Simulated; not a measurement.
# The cost of calculations on NaF

The system is a crystal of composition NaF. A relaxation of cell and atoms at the r²SCAN+rVV10 level (8 atoms, 12×12×2 k mesh) needed 56 s, on 4 threads of an Arm Neoverse V1. Every run below took under a minute.

Starting cell: 8 atoms, space group P6_3mc, edges of 3.633, 3.633 and 11.515 Å, angles of 90°, 90° and 120°, 16.45 Å³ per atom. Relaxation of cell and atoms, run with an electronic-structure code. Further output: fields on a grid. Settings: plane waves to 500 eV with PAW; a 12×12×2 k mesh; no spin polarisation. r²SCAN+rVV10 took 56 s on 4 threads of an Arm Neoverse V1. Result: relaxed volume 15.95 Å³/atom, gap 6.15 eV.

Starting cell: 8 atoms, space group P1, edges of 3.705, 3.589 and 11.624 Å, angles of 90.8°, 90.3° and 119.9°, 16.75 Å³ per atom. Relaxation of cell and atoms, computed with an electronic-structure code. Settings: plane waves to 420 eV with PAW; a 6×6×2 k mesh; no spin polarisation. PBEsol took 27 s on 4 threads of an Arm Neoverse V1. Result: relaxed volume 16.46 Å³/atom, gap 5.51 eV.

The r²SCAN+rVV10 run was launched with `dft run input.yaml --threads 4 --pin off --max-ram 4608MiB --backend cpu --events-out ev --progress --plain --runs-dir out`.

Times are wall-clock times, each measured once on a host shared with other jobs, which makes it rough. The times of the program are those of a development build of December 2026. Gaps are read on the k mesh, which can miss the band edges. Results belong to these settings; their convergence is not shown here.
